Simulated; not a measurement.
# CH4ClSi2 at 2 levels of theory: results, times and hardware

CH4ClSi2 (SMILES Cl[Si]1C[SiH2]1) has 8 atoms, and is taken here as neutral and with spin multiplicity 2. A run at the r²SCAN-D4/def2-SVP level (88 basis functions) took 1.6 s, on 2 threads of an Intel Xeon 6975P-C (Granite Rapids). Every run below took under ten seconds.

Neighbour distances include: Si–Cl 2.09 Å, Si–Si 2.35 Å, Si–C 1.92 to 1.93 Å, Si–H 1.46 to 1.47 Å. Single points, computed with an electronic-structure code. Settings: unrestricted. Each one ran with 2 threads of an Intel Xeon 6975P-C (Granite Rapids).
- r²SCAN-D4 (def2-SVP, 88 functions; no search from other starts): 1.6 s; energy −1079.20391 hartree
- HF (STO-3G, 36 functions): 0.16 s; energy −1065.48457 hartree

No ratio is drawn from the two times, since the runs differ in settings.

The r²SCAN-D4/def2-SVP run was launched with `dft run input.yaml --threads 2 --pin off --max-ram 4350MiB --events-out events.jsonl --progress --plain --runs-dir runs`.

Times are wall-clock times, each measured once on a host shared with other jobs, which makes it rough. The program was a development build of December 2026, and later builds may differ in speed. Unless noted, its times include a search for a lower state from other starts. The results hold for the settings shown, and need not be converged.
